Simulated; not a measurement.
# The cost of calculations on SiH3TeO

SiH3TeO (SMILES [O-][Te][SiH3]) has 6 atoms, and is taken here with a charge of −1 and with spin multiplicity 1. A run at the CCSD(T)/def2-TZVPPD level (198 basis functions) finished in 1.7 min, on 2 threads of an Arm Neoverse V2. Every run below took under five minutes.

Neighbour distances: Si–Te 2.50 Å, Te–O 1.88 Å, Si–H 1.50 Å. Single points, computed with an electronic-structure code. Settings: def2-TZVPPD (198 functions); core potential. Each run used 2 threads of an Arm Neoverse V2.

| Method | Energy (hartree) | Correlation energy (hartree) | HOMO–LUMO gap (eV) | Wall time | Notes |
| --- | --- | --- | --- | --- | --- |
| PBE-D4 | −634.38742 | – | – | 2.2 s |  |
| r²SCAN-D4 | −634.65588 | – | – | 4.5 s |  |
| B3LYP-D4 | −634.73803 | – | – | 3.2 s |  |
| PBE0-D4 | −634.42200 | – | 3.42 | 3.0 s |  |
| ωB97M-V | −634.53015 | – | – | 11 s |  |
| CCSD(T) | −633.45786 | −0.88283 | – | 1.7 min | 10 frozen orbitals |

With matching settings and hardware, r²SCAN-D4 took about 2.0 times as long as PBE-D4, ωB97M-V about 4.8 times and CCSD(T) about 47 times.

The CCSD(T) run was launched with `dft run in.yaml --threads 2 --pin off --events-out ev --progress --plain --max-ram 4352MiB`.

Each time is the wall time of a single run on a shared host, where other jobs can slow it. The times of the program are those of a development build of December 2026. Unless noted, its times include a search for a lower state from other starts. The results hold for the settings shown, and need not be converged.
